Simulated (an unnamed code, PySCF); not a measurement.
# The cost of calculations on InI

InI has 2 atoms, and is taken here with a charge of +1 and with spin multiplicity 2. A run at the CCSD(T)/def2-TZVPP level (100 basis functions) finished in the unnamed code, on 4 threads of an AMD EPYC 7R43 (Zen 3).

Neighbour distances: In–I 2.79 Å. Single points, run with PySCF 2.14.0. Settings: STO-6G (54 functions); unrestricted. Each one ran with 1 thread of an Arm Neoverse V1.

| Method | Energy (hartree) | Correlation energy (hartree) | Wall time | Notes |
| --- | --- | --- | --- | --- |
| PBE | −12601.30432 | – | 14 s |  |
| SVWN5 | −12590.55023 | – | 9.9 s |  |
| r²SCAN | −12602.85546 | – | 20 s |  |
| B3LYP | −12602.47249 | – | 14 s |  |
| M06-2X | −12602.95343 | – | 24 s |  |
| PBE0 | −12601.90339 | – | 14 s |  |
| B2PLYP | −12601.43617 | – | 17 s | 36 frozen orbitals |
| MP2 | −12598.16576 | −0.01770 | 6.3 s | 36 frozen orbitals |
| CISD | −12598.17648 | −0.02841 | 6.3 s | 36 frozen orbitals |
| CCSD(T) | −12598.17794 | −0.02988 | 6.6 s | 36 frozen orbitals |
| CCSDT | −12598.17865 | −0.03059 | 11 s | 36 frozen orbitals |

With matching settings and hardware, CISD took about 0.47 times as long as PBE, CCSD(T) about 0.49 times and CCSDT about 0.78 times. A ratio under one can come from fewer iterations or a quieter host. CCSDT lies 0.71 millihartree below CCSD(T).

Another geometry was used too. Neighbour distances: In–I 2.77 Å. Single points, run with the unnamed code. Settings: unrestricted; core potential. Each run used 4 threads of an AMD EPYC 7R43 (Zen 3).

| Method | Basis | Energy (hartree) | Correlation energy (hartree) | Notes |
| --- | --- | --- | --- | --- |
| PBE-D4 | def2-TZVPP (100 functions) | −487.60027 | – |  |
| r²SCAN-D4 | def2-TZVPP (100 functions) | −487.78889 | – |  |
| ωB97M-V | def2-TZVPP (100 functions) | −487.53318 | – |  |
| B2PLYP | def2-TZVPP (100 functions) | −487.22671 | – | 8 frozen orbitals |
| MP2 | def2-QZVPP (164 functions) | −486.75328 | −1.07644 | 8 frozen orbitals |
| CCSD(T) | def2-TZVPP (100 functions) | −486.38288 | −0.70824 | 8 frozen orbitals |

No ratio to PBE-D4/def2-TZVPP is drawn for the higher levels, because of different settings or searches for a lower state.

The CCSD(T)/def2-TZVPP run was launched with `dft run in.yaml --threads 4 --pin off --events-out ev --progress --plain --max-ram 10444MiB`.

Times are wall-clock times, each measured once on a shared host, where other jobs can slow it. The unnamed code was a development build of December 2026. The results hold for the settings shown, and need not be converged.
